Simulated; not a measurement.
# How long does B2PLYP take for C2H4ClSn?

C2H4ClSn (SMILES C=[CH][SnH][Cl]) has 8 atoms, and is taken here as neutral and with spin multiplicity 4, which need not be its ground state. A run at the B2PLYP/def2-SVPD level (131 basis functions) finished in 6.0 s, on 4 threads of an Arm Neoverse V2.

Neighbour distances include: Sn–Cl 2.35 Å, Sn–C 2.13 Å, C–C 1.33 Å, Sn–H 1.73 Å. Single points, run with an electronic-structure code. Each one ran with 4 threads of an Arm Neoverse V2.
- r²SCAN50-D3(BJ)-ATM (x2c-TZVPPall, 220 functions; restricted open-shell): 46 s; energy −6716.65995 hartree
- B2PLYP (def2-SVPD, 131 functions; 11 frozen orbitals; unrestricted; core potential): 6.0 s; energy −752.22413 hartree

No ratio is drawn from the two times, since the runs differ in settings.

The B2PLYP/def2-SVPD run was launched with `dft run in.yaml --threads 4 --pin off --events-out ev --progress --plain --max-ram 10444MiB`.

Each time is the wall time of a single run on a shared host, where other jobs can slow it. The program was a development build of December 2026, and later builds may differ in speed. Unless noted, its times include a search for a lower state from other starts. The results hold for the settings shown, and need not be converged.
